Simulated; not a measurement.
Ba7Ti8CrO24: results and run times by method

The system is a supercell of composition Ba7Ti8CrO24. A run at the HSE06 level (40 atoms, 1×1×1 shifted k mesh) took 4.2 min, on 7 threads of an Arm Neoverse V2.

Starting cell: 40 atoms, edges of 7.940 Å, angles of 90°, 12.52 Å³ per atom. Relaxation of the atoms, computed with an electronic-structure code. Further output: populations. Settings: plane waves to 420 eV with PAW; a 1×1×1 shifted k mesh; spin-polarised; symmetry off. PBEsol took 2.2 min on 7 threads of an Arm Neoverse V2. Result: gap 0.62 eV, net moment 4.00 μB.

Cell: 40 atoms, edges of 7.940 Å, angles of 90°, 12.52 Å³ per atom. Its atoms' positions may differ from those above. Single point with forces, populations and analysis of states, run with an electronic-structure code. Settings: plane waves to 420 eV with PAW; a 1×1×1 shifted k mesh; no spin polarisation; symmetry off. HSE06 took 4.2 min on 7 threads of an Arm Neoverse V2. Result: gap 2.10 eV, largest force 1.537 eV/Å.

The forces show that the atoms are well away from equilibrium.

The HSE06 run was launched with:
    dft run in.yaml --threads 7 --pin off --max-ram 13300MiB --runs-dir r --events-out ev --progress --plain

Each time is the wall time of a single run on a shared host, where other jobs can slow it. The program was a development build of December 2026, and later builds may differ in speed. With spin, its times can include a search for a lower state. Gaps lie between the cell's highest filled and lowest empty level on the k mesh. The 1×1×1 mesh is coarse, and a denser one would cost more. The results hold for the settings shown, and need not be converged.
